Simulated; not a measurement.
# C9H22OSn: results and run times by method

C9H22OSn has 33 atoms, and is taken here as neutral and with spin multiplicity 1. A run at the RPA@PBE/def2-SVP level (276 basis functions) finished in 6.5 s, on 4 threads of an AMD EPYC 9R45 (Zen 5), building on an earlier run. Every run below took under ten seconds.

Neighbour distances include: Sn–O 2.02 Å, Sn–C 2.16 to 2.18 Å, C–O 1.41 Å, C–C 1.52 to 1.53 Å. Single points, computed with an electronic-structure code. Settings: no search from other starts. Each one ran with 4 threads of an AMD EPYC 9R45 (Zen 5).

| Method | Basis | Energy (hartree) | Correlation energy (hartree) | HOMO–LUMO gap (eV) | Wall time | Notes |
| --- | --- | --- | --- | --- | --- | --- |
| PBE-D4 | def2-SVP (276 functions) | −644.83890 | – | 5.01 | 1.9 s | core potential; started from an earlier run |
| r²SCAN-D4 | def2-TZVP (492 functions) | −645.72638 | – | 5.49 | 6.0 s | core potential; started from an earlier run |
| HF | STO-3G (99 functions) | −6386.69977 | – | 17.42 | 0.60 s |  |
| PBE0-D4 | def2-SVP (276 functions) | −644.92666 | – | 7.38 | 3.5 s | core potential; started from an earlier run |
| MP2 | def2-SVP (276 functions) | −643.12547 | −1.61441 | – | 3.7 s | 14 frozen orbitals; core potential; started from an earlier run |
| RPA@PBE | def2-SVP (276 functions) | −644.10444 | −2.68754 | – | 6.5 s | 14 frozen orbitals; core potential; started from an earlier run |

No ratio to PBE-D4/def2-SVP is drawn for the higher levels, because of different settings or a start from an earlier run.

The RPA@PBE/def2-SVP run was launched with `dft run in.yaml --threads 4 --pin off --events-out ev --progress --plain --max-ram 6963MiB`.

Each time is the wall time of a single run on a host shared with other jobs, which makes it rough. The program was a development build of December 2026, and later builds may differ in speed. The results hold for the settings shown, and need not be converged.
